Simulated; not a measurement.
# WGa31P32 at 2 levels of theory: results, times and hardware

The system is a supercell of composition WGa31P32 with a charge of +2 per cell. A run at the HSE06 level (64 atoms, 1×1×1 shifted k mesh) needed 60 s, on one NVIDIA GB200 GPU and 8 threads of an Arm Neoverse V2.

Cell: 64 atoms, edges of 10.877 Å, angles of 90°, 20.11 Å³ per atom. Single point with forces, populations and analysis of states, computed with an electronic-structure code. Settings: plane waves to 420 eV with PAW; a 1×1×1 shifted k mesh; spin-polarised; symmetry off. HSE06 took 60 s on one NVIDIA GB200 GPU and 8 threads of an Arm Neoverse V2. Result: largest force 0.340 eV/Å.

At one k point in this cell, the results of HSE06 may be off.

Starting cell: 64 atoms, edges of 10.877 Å, angles of 90°, 20.11 Å³ per atom. Its atoms' positions may differ from those above. Relaxation of the atoms, computed with an electronic-structure code. Further output: populations. Settings: plane waves to 420 eV with PAW; a 1×1×1 shifted k mesh; spin-polarised; symmetry off. PBEsol took 8.3 s on one NVIDIA GB200 GPU and 8 threads of an Arm Neoverse V2. Result: gap 0.01 eV, net moment 1.00 μB.

The HSE06 run was launched with `dft run in.yaml --threads 8 --pin off --max-ram 118750MiB --runs-dir r --events-out ev --progress --plain --backend cuda --devices 0, --max-vram 170GiB`.

Times are wall-clock times, each measured once on a shared host, where other jobs can slow it. Other jobs may have used the GPU too. The times of the program are those of a development build of December 2026. With spin, its times can include a search for a lower state. Gaps lie between the cell's highest filled and lowest empty level on the k mesh. Results belong to these settings; their convergence is not shown here.
